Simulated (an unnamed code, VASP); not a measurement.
# What PBE cost for Sr2NH

The system is a crystal of composition Sr2NH.

Cell: 4 atoms, space group R-3m, edges of 6.683 Å, angles of 33.1°, 19.79 Å³ per atom. Single points, run with the unnamed code. Settings: no spin polarisation.

| Method | Basis | k mesh | Gap (eV) | Pressure (GPa) | Largest force (eV/Å) | Correlation energy (eV/atom) | Wall time | Hardware | Notes |
| --- | --- | --- | --- | --- | --- | --- | --- | --- | --- |
| PBE | PAW, 420 eV | 8×8×8 | 1.84 | 0.7 | 0.081 | – | 6.6 s | 2 threads, Arm Neoverse N1 | also forces, stress and bands on a path |
| r²SCAN | PAW, 500 eV | 6×6×6 | 2.12 | 0.0 | 0.000 | – | 8.0 s | 2 threads, Arm Neoverse N1 | also forces and stress |
| HSE06 | PAW, 420 eV | 4×4×4 | 2.72 | −0.3 | 0.129 | – | 21 s | 4 threads, Arm Neoverse N1 | also forces and stress |
| HSE06 | PAW, 420 eV | 6×6×6 | 2.72 | −0.3 | 0.127 | – | 2.9 min | 2 threads, Arm Neoverse V1 | also forces, stress and bands on a path |
| PBE0 | PAW, 420 eV | 6×6×6 | 3.42 | −0.3 | 0.132 | – | 2.9 min | 2 threads, Arm Neoverse V1 | also forces, stress and bands on a path |
| RPA@PBE | norm-conserving potentials, 1240 eV | 4×4×4 | – | – | – | −10.335 | 14 min | 1 × NVIDIA H100 + 2 threads, AMD EPYC 7R13 (Zen 3) | response to 228 eV, extrapolated |
| G₀W₀@PBE | PAW, 420 eV | 4×4×4 | 2.64 | – | – | – | 15 min | 2 threads, Arm Neoverse V1 | 586 empty bands; screening to 220 eV; contour deformation |

No ratio to PBE is drawn for the higher levels, since the runs differ in hardware or settings. The 2.64 eV of G₀W₀@PBE is a quasiparticle gap; its starting point has 1.84 eV.

Another cell: 4 atoms, space group R-3m, edges of 6.676 Å, angles of 33.2°, 19.84 Å³ per atom. Single points, computed with VASP 6.6.1. Settings: a 4×4×4 k mesh; no spin polarisation.

| Method | Basis | Gap (eV) | Lowest direct exciton (eV) | Largest force (eV/Å) | Notes |
| --- | --- | --- | --- | --- | --- |
| PBE | PAW (H_GW, N_GW, Sr_sv_GW), 500 eV | 1.82 | – | 0.019 | also forces, stress and fields on a grid |
| G₀W₀@PBE | PAW (H_GW, N_GW, Sr_sv_GW), 450 eV | 2.57 | – | – | 206 bands; screening to 150 eV; PRECFOCK = Fast |
| G₀W₀+BSE@PBE | PAW (H_GW, N_GW, Sr_sv_GW), 500 eV | 2.56 | 2.08 | – | 249 bands; screening to 120 eV; BSE over 3 filled and 4 empty bands; PRECFOCK = Fast in GW |

The 2.57 eV of G₀W₀@PBE is a quasiparticle gap; its starting point has 1.82 eV. The exciton of G₀W₀+BSE@PBE is to be compared with that run's direct quasiparticle gap of 2.56 eV.

Starting cell: 4 atoms, space group R-3m, edges of 6.683 Å, angles of 33.1°, 19.79 Å³ per atom. Relaxation of cell and atoms, run with the unnamed code. Settings: plane waves to 420 eV with PAW; a 6×6×6 k mesh; no spin polarisation. HSE06 took 4.8 min on 2 threads of an Arm Neoverse V1. Result: relaxed volume 19.78 Å³/atom, gap 2.78 eV.

Starting cell: 4 atoms, space group R-3m, edges of 6.718 Å, angles of 33°, 20.03 Å³ per atom. Relaxations of cell and atoms, computed with the unnamed code. Settings: an 8×8×8 k mesh; no spin polarisation. Hardware for each run: 2 threads of an Arm Neoverse V1.

| Method | Basis | Relaxed volume (Å³/atom) | Gap (eV) | Wall time |
| --- | --- | --- | --- | --- |
| LDA | PAW, 420 eV | 18.46 | 1.72 | 19 s |
| r²SCAN | PAW, 500 eV | 19.79 | 2.12 | 29 s |

No cost ratio is given, since the runs differ in settings.

Each step of the G₀W₀+BSE@PBE run was launched with `mpirun -np 1 vasp_std > vasp.out`.

Each time is the wall time of a single run on a host shared with other jobs, which makes it rough. Other jobs may have used the GPU too. The unnamed code was a development build of December 2026, and later builds may differ in speed. Gaps are read on the k mesh, which can miss the band edges. The results hold for the settings shown, and need not be converged.
